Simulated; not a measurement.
Mg8Al15BiO32: results and run times by method

The system is a supercell of composition Mg8Al15BiO32 with a charge of +2 per cell. A run at the HSE06 level (56 atoms, 1×1×1 shifted k mesh) needed 28 s, on one NVIDIA H100 GPU and 2 threads of an AMD EPYC 7R13 (Zen 3). Every run below took under a minute.

Cell: 56 atoms, edges of 8.106 Å, angles of 90°, 9.51 Å³ per atom. Single point with forces, populations and analysis of states, run with an electronic-structure code. Settings: plane waves to 420 eV with PAW; a 1×1×1 shifted k mesh; no spin polarisation; symmetry off. HSE06 took 28 s on one NVIDIA H100 GPU and 2 threads of an AMD EPYC 7R13 (Zen 3). Result: gap 4.14 eV, largest force 0.519 eV/Å.

The forces show that the atoms are well away from equilibrium.

Starting cell: 56 atoms, edges of 8.106 Å, angles of 90°, 9.51 Å³ per atom. Its atoms' positions may differ from those above. Relaxation of the atoms, computed with an electronic-structure code. Further output: populations. Settings: plane waves to 420 eV with PAW; a 1×1×1 shifted k mesh; no spin polarisation; symmetry off. PBEsol took 16 s on one NVIDIA H100 GPU and 2 threads of an AMD EPYC 7R13 (Zen 3). Result: gap 2.61 eV.

The HSE06 run was launched with:
    dft run in.yaml --threads 2 --pin off --max-ram 30400MiB --runs-dir r --events-out ev --progress --plain --backend cuda --devices 0, --max-vram 18GiB

Times are wall-clock times, each measured once on a host shared with other jobs, which makes it rough. Other jobs may have used the GPU too. The program was a development build of December 2026, and later builds may differ in speed. Gaps lie between the cell's highest filled and lowest empty level on the k mesh. The 1×1×1 mesh is coarse, and a denser one would cost more. The results hold for the settings shown, and need not be converged.
